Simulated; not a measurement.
# The cost of calculations on CH4Cl2FIn

CH4Cl2FIn has 9 atoms, and is taken here as neutral and with spin multiplicity 1. A geometry optimisation at the PBE0-D4/def2-SVP level (110 basis functions) finished in 62 s, on 2 threads of an Arm Neoverse V1. Every run below took under five minutes.

Neighbour distances at the start include: In–Cl 2.34 Å, In–F 1.94 Å, In–C 2.13 Å, Cl–H 1.34 Å. No bond of normal length joins CH3ClFIn and HCl, which come within 2.11 Å. Geometry optimisation, computed with an electronic-structure code. Settings: def2-SVP (110 functions); core potential. PBE0-D4 took 62 s on 2 threads of an Arm Neoverse V1. Result: energy −1250.16916 hartree, dipole 3.25 D.

Neighbour distances at the start include: In–Cl 2.36 Å, In–F 1.94 Å, In–C 2.14 Å, Cl–H 1.34 Å. No bond of normal length joins CH3ClFIn and HCl, which come within 2.11 Å. Geometry optimisation, run with an electronic-structure code. Settings: def2-SVP (110 functions); core potential. PBE took 18 s on 4 threads of an Arm Neoverse V1. Result: energy −1250.07476 hartree, dipole 3.22 D.

The PBE0-D4 run was launched with `dft run input.yaml --threads 2 --pin off --max-ram 3072MiB --backend cpu --events-out ev --progress --plain --runs-dir out`.

Times are wall-clock times, each measured once on a host shared with other jobs, which makes it rough. The times of the program are those of a development build of December 2026. Unless noted, its times include a search for a lower state from other starts. Results belong to these settings; their convergence is not shown here.
